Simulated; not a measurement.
# MgGa35N35 at 3 levels of theory: results, times and hardware

The system is a supercell of composition MgGa35N35 with a charge of −1 per cell. A run at the HSE06 level (71 atoms, 1×1×1 shifted k mesh) needed 71 s, on one NVIDIA H100 GPU and 4 threads of an AMD EPYC 7R13 (Zen 3), building on an earlier run. Every run below took under five minutes.

Cell: 71 atoms, edges of 9.656, 9.656 and 10.487 Å, angles of 90°, 90° and 120°, 11.93 Å³ per atom. Single points with forces, run with an electronic-structure code. Settings: spin-polarised; total moment held. Each run used one NVIDIA H100 GPU and 4 threads of an AMD EPYC 7R13 (Zen 3).

| Method | Basis | k mesh | Gap (eV) | Largest force (eV/Å) | Net moment (μB) | Wall time | Notes |
| --- | --- | --- | --- | --- | --- | --- | --- |
| PBE | PAW (an earlier set), 420 eV | 2×2×2 shifted | 0.25 | 0.180 | 1.00 | 22 s | started from an earlier run; also populations, field gradients and analysis of states |
| r²SCAN | PAW (an earlier set), 500 eV | 2×2×2 shifted | 0.55 | 0.328 | 1.00 | 11 s |  |
| HSE06 | PAW (an earlier set), 420 eV | 1×1×1 shifted | 1.28 | 0.341 | 1.00 | 71 s | started from an earlier run; also populations, field gradients and analysis of states |

No ratio to PBE is drawn for r²SCAN or HSE06, since the runs differ in settings.

Times are wall-clock times, each measured once on a host shared with other jobs, which makes it rough. Other jobs may have used the GPU too. The times of the program are those of a development build of December 2026. With spin, its times can include a search for a lower state. Gaps lie between the cell's highest filled and lowest empty level on the k mesh. The 1×1×1 mesh is coarse, and a denser one would cost more. Results belong to these settings; their convergence is not shown here.
